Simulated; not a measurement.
Timings for C5H8: PBE, CCSD(T) and more

C5H8 has 13 atoms, and is taken here with a charge of +1 and with spin multiplicity 2. A run at the CCSD(T)/cc-pVDZ level (110 basis functions) took 5.3 min, on 1 thread of an Arm Neoverse V2. Every run below took under ten minutes.

Neighbour distances: C–C 1.33 to 1.51 Å, C–H 1.08 to 1.09 Å. Single points, computed with an electronic-structure code. Settings: cc-pVDZ (110 functions); unrestricted. Hardware for each run: 1 thread of an Arm Neoverse V2.

Method     Energy (hartree)  Correlation energy (hartree)  Wall time  Notes
BLYP       −194.86166        –                             21 s
PBE        −194.70270        –                             21 s
r²SCAN     −194.85533        –                             38 s
HF         −193.66735        –                             7.8 s
B3LYP      −194.97511        –                             24 s
CAM-B3LYP  −194.84533        –                             27 s
PBE0       −194.73614        –                             24 s
MP2        −194.30551        −0.63816                      9.9 s      5 frozen orbitals
CCSD(T)    −194.39076        −0.72341                      5.3 min    5 frozen orbitals

No ratio to PBE is drawn for the higher levels, because of different settings or searches for a lower state. MP2 gives 88 % of the correlation energy of CCSD(T).

The CCSD(T) run was launched with:
    dft run in.yaml --threads 1 --pin off --max-ram 3480MiB --events-out events.jsonl --progress --plain --runs-dir runs

Times are wall-clock times, each measured once on a host shared with other jobs, which makes it rough. The times of the program are those of a development build of December 2026. Unless noted, its times include a search for a lower state from other starts. The results hold for the settings shown, and need not be converged.
